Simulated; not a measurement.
# Timings for AlSiH4O4F: PBE, CCSD(T) and more

AlSiH4O4F has 11 atoms, and is taken here with a charge of +1 and with spin multiplicity 2. A run at the CCSD(T)/def2-TZVPP level (295 basis functions) took 94 s, on one NVIDIA H100 GPU and 2 threads of an AMD EPYC 7R13 (Zen 3). Every run below took under five minutes.

Neighbour distances include: Si–O 1.62 to 1.64 Å, Al–F 1.65 Å, Al–O 1.67 Å, Al–H 1.56 Å. Single points, computed with an electronic-structure code. Settings: unrestricted. Each run used one NVIDIA H100 GPU and 2 threads of an AMD EPYC 7R13 (Zen 3).

| Method | Basis | Energy (hartree) | Correlation energy (hartree) | Wall time | Notes |
| --- | --- | --- | --- | --- | --- |
| PBE-D4 | def2-TZVPP (295 functions) | −934.55980 | – | 24 s |  |
| r²SCAN-D4 | def2-TZVPP (295 functions) | −935.01763 | – | 30 s |  |
| B3LYP-D4 | def2-TZVPP (295 functions) | −935.29056 | – | 17 s |  |
| PBE0-D4 | def2-TZVPP (295 functions) | −934.58094 | – | 7.5 s |  |
| ωB97M-V | def2-TZVPP (295 functions) | −935.07789 | – | 38 s |  |
| B2PLYP | def2-TZVPP (295 functions) | −934.75004 | – | 54 s | 15 frozen orbitals |
| MP2 | def2-QZVPP (545 functions) | −933.73935 | −1.44152 | 18 s | 15 frozen orbitals |
| CCSD(T) | def2-TZVPP (295 functions) | −933.67388 | −1.41327 | 94 s | 15 frozen orbitals |

No ratio to PBE-D4/def2-TZVPP is drawn for the higher levels, because of different settings or searches for a lower state. The T1 diagnostic reaches 0.060, so coupled cluster is less dependable here than usual.

The CCSD(T)/def2-TZVPP run was launched with `dft run in.yaml --threads 2 --pin off --events-out ev --progress --plain --max-ram 32768MiB --backend cuda --devices 0, --max-vram 18GiB`.

Times are wall-clock times, each measured once on a shared host, where other jobs can slow it. Other jobs may have used the GPU too. The times of the program are those of a development build of December 2026. Unless noted, its times include a search for a lower state from other starts. The results hold for the settings shown, and need not be converged.
